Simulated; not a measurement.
# How long does CCSD(T) take for CH4B2?

CH4B2 (SMILES B1BC1) has 7 atoms, and is taken here as neutral and with spin multiplicity 1. A run at the CCSD(T)/def2-TZVPP level (149 basis functions) finished in 6.9 s, on 2 threads of an Arm Neoverse V2. Every run below took under a minute.

Neighbour distances: B–C 1.57 Å, B–B 1.52 Å, C–H 1.08 Å, B–H 1.16 Å. Single points, computed with an electronic-structure code. Each one ran with 2 threads of an Arm Neoverse V2.
- r²SCAN-D4 (def2-SVP, 62 functions; no search from other starts): 0.60 s; energy −89.97705 hartree
- HF (STO-3G, 19 functions): 0.06 s; energy −88.33637 hartree

No ratio is drawn from the two times, since the runs differ in settings.

Neighbour distances at the start: B–C 1.57 Å, B–B 1.52 Å, C–H 1.08 Å, B–H 1.16 Å. Geometry optimisation, computed with an electronic-structure code. Settings: def2-TZVP (117 functions). PBE0-D4 took 55 s on 2 threads of an Intel Xeon Platinum 8259CL (Cascade Lake). Result: energy −90.02777 hartree, dipole 2.13 D.

Another geometry was used too. Neighbour distances: B–C 1.47 to 1.62 Å, B–B 1.53 Å, C–H 1.08 to 1.13 Å, B–H 1.18 Å. Single point, run with an electronic-structure code. Settings: def2-TZVPP (149 functions). CCSD(T) (3 frozen orbitals) took 6.9 s on 2 threads of an Arm Neoverse V2. Result: energy −89.91498 hartree, correlation energy −0.42305 hartree.

The CCSD(T)/def2-TZVPP run was launched with `dft run input.yaml --threads 2 --pin off --max-ram 4350MiB --events-out events.jsonl --progress --plain --runs-dir runs`.

Times are wall-clock times, each measured once on a shared host, where other jobs can slow it. The times of the program are those of a development build of December 2026. Unless noted, its times include a search for a lower state from other starts. The results hold for the settings shown, and need not be converged.
